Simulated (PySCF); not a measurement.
# Timings for C8H12: LDA, PBE0 and more

C8H12 (SMILES CCC1=CC(C)=CC1) has 20 atoms, and is taken here as neutral and with spin multiplicity 1. An NMR calculation at the PBE0/pcSseg-1 level (196 basis functions) finished in 32 s in PySCF, on 1 thread of an Arm Neoverse V1. Every run below took under a minute.

Neighbour distances: C–C 1.34 to 1.53 Å, C–H 1.07 to 1.09 Å. NMR calculations, computed with PySCF 2.14.0 (with in-house routines). Settings: pcSseg-1 (196 functions); density fitting.

| Method | Mean C shielding (ppm) | Mean H shielding (ppm) | HOMO–LUMO gap (eV) | Wall time | Hardware | Notes |
| --- | --- | --- | --- | --- | --- | --- |
| LDA | 93.7 | 28.47 | 3.77 | 33 s | 1 thread, Arm Neoverse V2 | also field gradients and a triplet excitation |
| B97-2 | 100.8 | 29.09 | 5.41 | 28 s | 1 thread, Arm Neoverse V1 |  |
| PBE0 | 100.0 | 28.97 | 5.71 | 32 s | 1 thread, Arm Neoverse V1 | also field gradients |

No ratio to LDA is drawn for B97-2 or PBE0, since the runs differ in hardware and settings.

Each time is the wall time of a single run on a host shared with other jobs, which makes it rough. Results belong to these settings; their convergence is not shown here.
